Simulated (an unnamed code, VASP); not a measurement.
LuAlP2: results and run times by method

The system is a crystal of composition LuAlP2. A relaxation of cell and atoms at the r²SCAN+rVV10 level (8 atoms, 12×12×2 k mesh) finished in 76 s in the unnamed code, on 4 threads of an Arm Neoverse V1.

Starting cell: 8 atoms, space group P6_3/mmc, edges of 3.679, 3.679 and 12.366 Å, angles of 90°, 90° and 120°, 18.11 Å³ per atom. Relaxation of cell and atoms, computed with the unnamed code. Further output: fields on a grid. Settings: plane waves to 500 eV with PAW; a 12×12×2 k mesh; no spin polarisation. r²SCAN+rVV10 took 76 s on 4 threads of an Arm Neoverse V1. Result: relaxed volume 18.39 Å³/atom, no gap.

The cell is the same as at the start above. Single point with forces and stress, run with VASP 6.6.1. Settings: plane waves to 600 eV with PAW (Al, Lu, P); a 6×6×2 k mesh; no spin polarisation; PBEsol. Result: no gap, pressure 0.3 GPa, largest force 0.027 eV/Å.

The r²SCAN+rVV10 run was launched with:
    dft run input.yaml --threads 4 --pin off --max-ram 4608MiB --backend cpu --events-out ev --progress --plain --runs-dir out

Times are wall-clock times, each measured once on a host shared with other jobs, which makes it rough. The times of the unnamed code are those of a development build of December 2026. Results belong to these settings; their convergence is not shown here.
